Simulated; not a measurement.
# CH12GeSi3 at 3 levels of theory: results, times and hardware

CH12GeSi3 (SMILES [SiH3]C[SiH2][GeH2][SiH3]) has 17 atoms, and is taken here as neutral and with spin multiplicity 1. A run at the CCSD(T)/def2-SVP level (160 basis functions) finished in 26 s, on 4 threads of an Arm Neoverse V2. Every run below took under a minute.

Neighbour distances include: Ge–Si 2.40 Å, Si–C 1.89 to 1.90 Å, Ge–H 1.56 Å, Si–H 1.50 to 1.51 Å. Single points, run with an electronic-structure code. Each one ran with 4 threads of an Arm Neoverse V2.
- MP2 (def2-TZVPP, 373 functions; 25 frozen orbitals): 9.6 s; energy −2987.90007 hartree, correlation energy −0.82808 hartree
- CCSD(T) (def2-SVP, 160 functions; 25 frozen orbitals): 26 s; energy −2987.25399 hartree, correlation energy −0.79758 hartree

No cost ratio is given, since the runs differ in settings.

Another geometry was used too. Neighbour distances include: Ge–Si 2.34 to 2.35 Å, Si–C 1.90 Å, Ge–H 1.52 Å, Si–H 1.46 to 1.47 Å. Single point, run with an electronic-structure code. Settings: def2-SVP (160 functions); no search from other starts. r²SCAN-D4 took 2.3 s on 4 threads of an Arm Neoverse V2. Result: energy −2990.12624 hartree.

The CCSD(T)/def2-SVP run was launched with `dft run input.yaml --threads 4 --pin off --max-ram 7830MiB --events-out events.jsonl --progress --plain --runs-dir runs`.

Times are wall-clock times, each measured once on a shared host, where other jobs can slow it. The times of the program are those of a development build of December 2026. Unless noted, its times include a search for a lower state from other starts. The results hold for the settings shown, and need not be converged.
